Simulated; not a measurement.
C2H3InNO at 2 levels of theory: results, times and hardware

C2H3InNO has 8 atoms, and is taken here with a charge of −1 and with spin multiplicity 1. A run at the ωB97X/def2-SVPD level (139 basis functions) needed 19 s, on 4 threads of an Arm Neoverse V2. Every run below took under a minute.

Neighbour distances include: In–N 2.08 Å, In–C 2.20 Å, C–O 1.17 Å, C–N 1.20 Å. Single points, run with an electronic-structure code. Settings: def2-SVPD (139 functions); core potential. Each one ran with 4 threads of an Arm Neoverse V2.

Method        Energy (hartree)  Wall time  Notes
r²SCAN+rVV10  −397.92580        6.5 s      unrestricted
ωB97X         −398.02845        19 s       also forces

No cost ratio is given, since the runs differ in settings.

The ωB97X run was launched with:
    dft run in.yaml --threads 4 --pin off --events-out ev --progress --plain --max-ram 10444MiB

Each time is the wall time of a single run on a host shared with other jobs, which makes it rough. The times of the program are those of a development build of December 2026. Unless noted, its times include a search for a lower state from other starts. The results hold for the settings shown, and need not be converged.
